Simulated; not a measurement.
# How long does HSE06 take for Ga16AsN15?

The system is a supercell of composition Ga16AsN15 with a charge of +1 per cell. A run at the HSE06 level (32 atoms, 1×1×1 shifted k mesh) finished in 73 s, on one NVIDIA H100 GPU and 2 threads of an AMD EPYC 7R13 (Zen 3), building on an earlier run. Every run below took under five minutes.

Cell: 32 atoms, edges of 6.437, 6.437 and 10.487 Å, angles of 90°, 90° and 120°, 11.76 Å³ per atom. Single points with forces, run with an electronic-structure code. Settings: a 1×1×1 shifted k mesh; spin-polarised; total moment held. Each one ran with one NVIDIA H100 GPU and 2 threads of an AMD EPYC 7R13 (Zen 3).

| Method | Basis | Gap (eV) | Largest force (eV/Å) | Net moment (μB) | Wall time | Notes |
| --- | --- | --- | --- | --- | --- | --- |
| PBE | PAW (an earlier set), 550 eV | 0.22 | 0.028 | 1.00 | 13 s |  |
| r²SCAN | PAW (an earlier set), 500 eV | 0.39 | 0.144 | 1.00 | 14 s |  |
| HSE06 | PAW (an earlier set), 420 eV | 1.09 | 0.290 | 1.00 | 73 s | started from an earlier run; also populations, field gradients and analysis of states |

No ratio to PBE is drawn for r²SCAN or HSE06, since the runs differ in settings. At one k point in this cell, the results of HSE06 may be off.

Each time is the wall time of a single run on a shared host, where other jobs can slow it. Other jobs may have used the GPU too. The program was a development build of December 2026, and later builds may differ in speed. With spin, its times can include a search for a lower state. Gaps lie between the cell's highest filled and lowest empty level on the k mesh. The 1×1×1 mesh is coarse, and a denser one would cost more. The results hold for the settings shown, and need not be converged.
